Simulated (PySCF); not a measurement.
C7H11Sm: results and run times by method

C7H11Sm has 19 atoms, and is taken here with a charge of −1 and with spin multiplicity 1. A run at the TPSSh level (184 basis functions) needed 69 s in PySCF, on 4 threads of an Intel Xeon at 2.5 GHz (Skylake/Cascade Lake), building on an earlier run.

Neighbour distances: Sm–C 2.70 to 3.00 Å, C–C 1.41 to 1.42 Å, C–H 1.09 to 1.11 Å. Single points with forces, run with PySCF 2.14.0. Settings: Sm lcecp-0-SVP with ECP52, C def2-SVP, H def2-SVP (184 functions); density fitting; 6 f electrons in the core, outside the multiplicity; started from an earlier run. Hardware for each run: 4 threads of an Intel Xeon at 2.5 GHz (Skylake/Cascade Lake).

Method  Energy (hartree)  HOMO–LUMO gap (eV)  Wall time
revPBE  −301.98112        2.03                51 s
TPSSh   −302.06127        2.92                69 s

No ratio is drawn from the two times, because of a start from an earlier run. The highest filled level lies above zero in at least one run, where the extra charge is then held only by the finite basis.

The TPSSh run was launched with:
    OMP_NUM_THREADS=4 python run.py

Times are wall-clock times, each measured once on a shared host, where other jobs can slow it. Results belong to these settings; their convergence is not shown here.
